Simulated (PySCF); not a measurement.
# The cost of calculations on C6H10F2O

C6H10F2O (SMILES COC=CC(CF)CF) has 19 atoms, and is taken here as neutral and with spin multiplicity 1. A run at the PBE0/def2-SVP level (176 basis functions) finished in 35 s in PySCF, on 1 thread of an AMD EPYC. Every run below took under five minutes.

Neighbour distances: C–F 1.37 Å, C–O 1.36 to 1.41 Å, C–C 1.33 to 1.53 Å, C–H 1.08 to 1.10 Å. Single point, computed with PySCF 2.14.0 (with in-house routines). Settings: def2-SVP (176 functions); density fitting. PBE0 took 35 s on 1 thread of an AMD EPYC. Result: energy −508.58219 hartree, HOMO–LUMO gap 7.17 eV, dipole 0.97 D.

The geometry is the same as above. NMR calculation, run with PySCF 2.14.0 (with in-house routines). Settings: 6-31G* (146 functions); density fitting. KT3 took 93 s on 1 thread of an AMD EPYC. Result: mean C shielding 112.5 ppm, mean H shielding 28.26 ppm, HOMO–LUMO gap 5.12 eV.

Each time is the wall time of a single run on a shared host, where other jobs can slow it. Results belong to these settings; their convergence is not shown here.
